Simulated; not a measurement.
# C4H12MgN2: results and run times by method

C4H12MgN2 (SMILES C[N](C)[Mg][N](C)C) has 19 atoms, and is taken here as neutral and with spin multiplicity 3, which need not be its ground state. A run at the HSE06/ANO-RCC-VTZP level (382 basis functions) took 20 s, on one NVIDIA H100 GPU and 2 threads of an AMD EPYC 7R13 (Zen 3). Every run below took under a minute.

Neighbour distances: Mg–N 1.88 to 1.92 Å, C–N 1.37 to 1.51 Å, C–H 1.05 to 1.16 Å. The geometry need not be a minimum. Single point, computed with an electronic-structure code. Settings: ANO-RCC-VTZP (382 functions); unrestricted. HSE06 took 20 s on one NVIDIA H100 GPU and 2 threads of an AMD EPYC 7R13 (Zen 3). Result: energy −469.20021 hartree.

Another geometry was used too. Neighbour distances: Mg–N 1.89 to 1.92 Å, C–N 1.28 to 1.44 Å, C–H 0.99 to 1.23 Å. The geometry need not be a minimum. Single point with forces, computed with an electronic-structure code. Settings: aug-cc-pVDZ (273 functions); restricted open-shell; scalar-relativistic. PBEsol-D4 took 18 s on one NVIDIA H100 GPU and 2 threads of an AMD EPYC 7R13 (Zen 3). Result: energy −467.43340 hartree, dipole 1.02 D.

The HSE06/ANO-RCC-VTZP run was launched with `dft run in.yaml --threads 2 --pin off --events-out ev --progress --plain --max-ram 20480MiB --backend cuda --devices 0, --max-vram 18GiB`.

Times are wall-clock times, each measured once on a shared host, where other jobs can slow it. Other jobs may have used the GPU too. The times of the program are those of a development build of December 2026. Unless noted, its times include a search for a lower state from other starts. Results belong to these settings; their convergence is not shown here.
